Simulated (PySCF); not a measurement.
The cost of calculations on C6H11PSi

C6H11PSi (SMILES [SiH3]CP1C=CCC=C1) has 19 atoms, and is taken here as neutral and with spin multiplicity 1. An NMR calculation at the PBE0/pcSseg-1 level (205 basis functions) finished in 36 s in PySCF, on 1 thread of an Arm Neoverse V2. Every run below took under a minute.

Neighbour distances include: C–P 1.82 to 1.87 Å, Si–C 1.89 Å, C–C 1.34 to 1.50 Å, Si–H 1.49 to 1.50 Å. NMR calculations, computed with PySCF 2.14.0 (with in-house routines). Settings: pcSseg-1 (205 functions); density fitting. Hardware for each run: 1 thread of an Arm Neoverse V2.

Method  Mean C shielding (ppm)  Mean H shielding (ppm)  HOMO–LUMO gap (eV)  Wall time  Notes
KT2     92.9                    27.26                   3.78                43 s
PBE0    87.8                    27.25                   5.78                36 s       continuum solvent, chloroform

No cost ratio is given, since the runs differ in settings.

Each time is the wall time of a single run on a host shared with other jobs, which makes it rough. The results hold for the settings shown, and need not be converged.
